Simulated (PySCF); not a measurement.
# What PBE and TPSSh cost for C7H5CeN2S2

C7H5CeN2S2 has 17 atoms, and is taken here as neutral and with spin multiplicity 1. A run at the TPSSh level (220 basis functions) took 87 s in PySCF, on 4 threads of an Intel Xeon at 2.5 GHz (Skylake/Cascade Lake), building on an earlier run.

Neighbour distances include: Ce–N 2.33 Å, Ce–C 2.77 to 2.79 Å, C–S 1.58 Å, C–N 1.20 Å. Single points with forces, computed with PySCF 2.14.0. Settings: Ce lcecp-1-SVP with ECP47, C def2-SVP, H def2-SVP, N def2-SVP, S def2-SVP (220 functions); density fitting; one f electron in the core, outside the multiplicity; started from an earlier run. Each one ran with 4 threads of an Intel Xeon at 2.5 GHz (Skylake/Cascade Lake).

| Method | Energy (hartree) | HOMO–LUMO gap (eV) | Dipole (D) | Wall time |
| --- | --- | --- | --- | --- |
| PBE | −1206.72236 | 2.60 | 3.93 | 65 s |
| TPSSh | −1207.57500 | 3.55 | 4.32 | 87 s |

No ratio is drawn from the two times, because of a start from an earlier run.

The TPSSh run was launched with `OMP_NUM_THREADS=4 python run.py`.

Times are wall-clock times, each measured once on a host shared with other jobs, which makes it rough. Results belong to these settings; their convergence is not shown here.
